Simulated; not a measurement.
# What PBE and r²SCAN cost for NiHg

The system is a crystal of composition NiHg. A relaxation of cell and atoms at the r²SCAN level (2 atoms, 6×6×6 k mesh) took 30 s, on 1 thread of an Arm Neoverse V2. Every run below took under a minute.

Starting cell: 2 atoms, space group F-43m, edges of 3.605 Å, angles of 60°, 16.57 Å³ per atom. Relaxations of cell and atoms, run with an electronic-structure code. Settings: a 6×6×6 k mesh; no spin polarisation.

| Method | Basis | Relaxed volume (Å³/atom) | Gap (eV) | Wall time | Hardware |
| --- | --- | --- | --- | --- | --- |
| PBE | PAW, 420 eV | 24.48 | none | 17 s | 1 thread, Arm Neoverse V1 |
| r²SCAN | PAW, 500 eV | 23.25 | none | 30 s | 1 thread, Arm Neoverse V2 |

No ratio is drawn from the two times, since the runs differ in hardware and settings.

The r²SCAN run was launched with `dft run input.yaml --threads 1 --pin off --max-ram 3072MiB --backend cpu --events-out ev --progress --plain --runs-dir out`.

Each time is the wall time of a single run on a host shared with other jobs, which makes it rough. The times of the program are those of a development build of December 2026. Results belong to these settings; their convergence is not shown here.
